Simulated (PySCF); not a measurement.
C9H12O2: results and run times by method

C9H12O2 (SMILES CC(=O)OC12C=CC(CC1)C2) has 23 atoms, and is taken here as neutral and with spin multiplicity 1. A run at the B3LYP/def2-SVP level (214 basis functions) finished in 19 s in PySCF, on 1 thread of an AMD EPYC 7B13 (Zen 3).

Neighbour distances: C–O 1.20 to 1.42 Å, C–C 1.33 to 1.55 Å, C–H 1.07 to 1.09 Å. NMR calculation, computed with PySCF 2.14.0 (with in-house routines). Settings: pcSseg-1 (247 functions); density fitting; continuum solvent, acetonitrile. B97-2 took 50 s on 1 thread of an AMD EPYC 7B13 (Zen 3). Result: mean C shielding 105.1 ppm, mean H shielding 29.04 ppm, HOMO–LUMO gap 6.92 eV.

The geometry is the same as above. Single point, computed with PySCF 2.14.0 (with in-house routines). Settings: def2-SVP (214 functions); density fitting; continuum solvent, acetonitrile. B3LYP took 19 s on 1 thread of an AMD EPYC 7B13 (Zen 3). Result: energy −500.24789 hartree, HOMO–LUMO gap 6.83 eV, dipole 2.42 D.

Each time is the wall time of a single run on a shared host, where other jobs can slow it. The results hold for the settings shown, and need not be converged.
